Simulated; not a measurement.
# What r²SCAN and CCSD(T) cost for C5H9NOSi

C5H9NOSi (SMILES COC1=C[SiH](N)C=C1) has 17 atoms, and is taken here as neutral and with spin multiplicity 1. A run at the CCSD(T)/def2-SVP level (161 basis functions) finished in 2.2 min, on 2 threads of an Arm Neoverse V1. Every run below took under five minutes.

Neighbour distances include: Si–N 1.73 Å, Si–C 1.87 to 1.89 Å, C–O 1.35 to 1.41 Å, C–C 1.35 to 1.49 Å. Single points, run with an electronic-structure code. Each one ran with 2 threads of an Arm Neoverse V1.

| Method | Basis | Energy (hartree) | Correlation energy (hartree) | Wall time | Notes |
| --- | --- | --- | --- | --- | --- |
| MP2 | def2-TZVPP (385 functions) | −614.32541 | −1.36692 | 30 s | 12 frozen orbitals |
| CCSD(T) | def2-SVP (161 functions) | −613.69295 | −1.21349 | 2.2 min | 12 frozen orbitals |

No cost ratio is given, since the runs differ in settings.

Another geometry was used too. Neighbour distances include: Si–N 1.73 Å, Si–C 1.88 to 1.89 Å, C–O 1.36 to 1.40 Å, C–C 1.33 to 1.47 Å. Single point, computed with an electronic-structure code. Settings: def2-SVP (161 functions); no search from other starts. r²SCAN-D4 took 5.1 s on 2 threads of an Arm Neoverse V1. Result: energy −614.85943 hartree, HOMO–LUMO gap 3.36 eV.

The CCSD(T)/def2-SVP run was launched with `dft run input.yaml --threads 2 --pin off --max-ram 5220MiB --events-out events.jsonl --progress --plain --runs-dir runs`.

Times are wall-clock times, each measured once on a shared host, where other jobs can slow it. The times of the program are those of a development build of December 2026. Unless noted, its times include a search for a lower state from other starts. The results hold for the settings shown, and need not be converged.
